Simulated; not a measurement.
# The cost of calculations on Si2N2H5

Si2N2H5 (SMILES N.[NH][Si][SiH]) has 9 atoms, and is taken here as neutral and with spin multiplicity 2. A run at the r²SCAN-D4/def2-SVP level (89 basis functions) finished in 2.9 s, on 2 threads of an Arm Neoverse V1. Every run below took under ten seconds.

Neighbour distances: Si–Si 2.20 Å, Si–N 1.62 Å, Si–H 1.53 Å, N–H 1.01 to 1.02 Å. No bond of normal length joins Si2NH2 and NH3, which come within 2.18 Å. Single points, run with an electronic-structure code. Settings: unrestricted. Each one ran with 2 threads of an Arm Neoverse V1.
- r²SCAN-D4 (def2-SVP, 89 functions; no search from other starts): 2.9 s; energy −691.00387 hartree
- HF (STO-3G, 33 functions): 0.92 s; energy −681.37050 hartree

No cost ratio is given, since the runs differ in settings. ⟨S²⟩ of the unrestricted determinant reaches 1.23, against 0.75 for a pure spin state.

The r²SCAN-D4/def2-SVP run was launched with `dft run input.yaml --threads 2 --pin off --max-ram 4350MiB --events-out events.jsonl --progress --plain --runs-dir runs`.

Each time is the wall time of a single run on a shared host, where other jobs can slow it. The times of the program are those of a development build of December 2026. Unless noted, its times include a search for a lower state from other starts. Results belong to these settings; their convergence is not shown here.
